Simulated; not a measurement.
How long does RPA@PBE take for C2V2?

C2V2 has 4 atoms, and is taken here as neutral and with spin multiplicity 3, which need not be its ground state. A run at the RPA@PBE/def2-TZVP level (152 basis functions) finished in 4.6 s, on 4 threads of an Arm Neoverse V1, building on an earlier run. Every run below took under a minute.

Neighbour distances: V–V 3.69 Å, V–C 1.83 to 2.11 Å, C–C 1.38 Å. Single points, computed with an electronic-structure code. Settings: unrestricted; no search from other starts. Each one ran with 4 threads of an Arm Neoverse V1.

Method      Basis                      Energy (hartree)  Correlation energy (hartree)  Wall time  Notes
PBE-D4      def2-TZVP (152 functions)  −1963.52180       –                             3.2 s      started from an earlier run
revPBE-D4   def2-TZVP (152 functions)  −1963.86271       –                             3.2 s      started from an earlier run
r²SCAN-D4   def2-TZVP (152 functions)  −1963.95121       –                             7.5 s      started from an earlier run
HF          6-31G (72 functions)       −1961.06741       –                             3.6 s
HSE06-D4    def2-TZVP (152 functions)  −1963.50229       –                             12 s       started from an earlier run
PBE0-D4     def2-TZVP (152 functions)  −1963.52140       –                             12 s       started from an earlier run
r²SCAN0-D4  def2-TZVP (152 functions)  −1963.86052       –                             25 s       started from an earlier run
B2PLYP      def2-TZVP (152 functions)  −1963.57225       –                             10 s       12 frozen orbitals; started from an earlier run
RPA@PBE     def2-TZVP (152 functions)  −1962.81115       −1.70145                      4.6 s      12 frozen orbitals; started from an earlier run

No ratio to PBE-D4/def2-TZVP is drawn for the higher levels, because of a start from an earlier run. ⟨S²⟩ of the unrestricted determinant reaches 4.77, against 2.00 for a pure spin state.

The RPA@PBE/def2-TZVP run was launched with:
    dft run in.yaml --threads 4 --pin off --events-out ev --progress --plain --max-ram 3916MiB

Each time is the wall time of a single run on a shared host, where other jobs can slow it. The times of the program are those of a development build of December 2026. The results hold for the settings shown, and need not be converged.
